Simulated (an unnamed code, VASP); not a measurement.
# How long does r²SCAN take for Li3GeN?

The system is a periodic cell of composition Li3GeN. A run at the r²SCAN level (10 atoms, 10×10×4 k mesh) finished in 38 s in the unnamed code, on 1 thread of an Intel Xeon 6975P-C (Granite Rapids).

Starting cell: 10 atoms, edges of 2.918, 5.735 and 8.296 Å, angles of 82.9°, 80° and 75.3°, 13.18 Å³ per atom. Relaxation of cell and atoms, computed with VASP 6.6.1. Settings: plane waves to 750 eV with PAW (Ge_d, Li_sv, N); a 6×3×2 k mesh; no spin polarisation; PBE. Result: relaxed volume 14.12 Å³/atom, no gap.

Another cell: 10 atoms, space group C2/m, edges of 5.200, 5.200 and 8.790 Å, angles of 102.6°, 102.6° and 34.3°, 13.02 Å³ per atom. Single point with forces and stress, computed with the unnamed code. Settings: plane waves to 500 eV with PAW; a 10×10×4 k mesh; no spin polarisation. r²SCAN took 38 s on 1 thread of an Intel Xeon 6975P-C (Granite Rapids). Result: no gap, pressure −1.4 GPa, largest force 0.367 eV/Å.

The r²SCAN run was launched with `dft run input.yaml --threads 1 --pin off --max-ram 2560MiB --backend cpu --events-out ev --progress --plain --runs-dir out`.

Each time is the wall time of a single run on a host shared with other jobs, which makes it rough. The times of the unnamed code are those of a development build of December 2026. The results hold for the settings shown, and need not be converged.
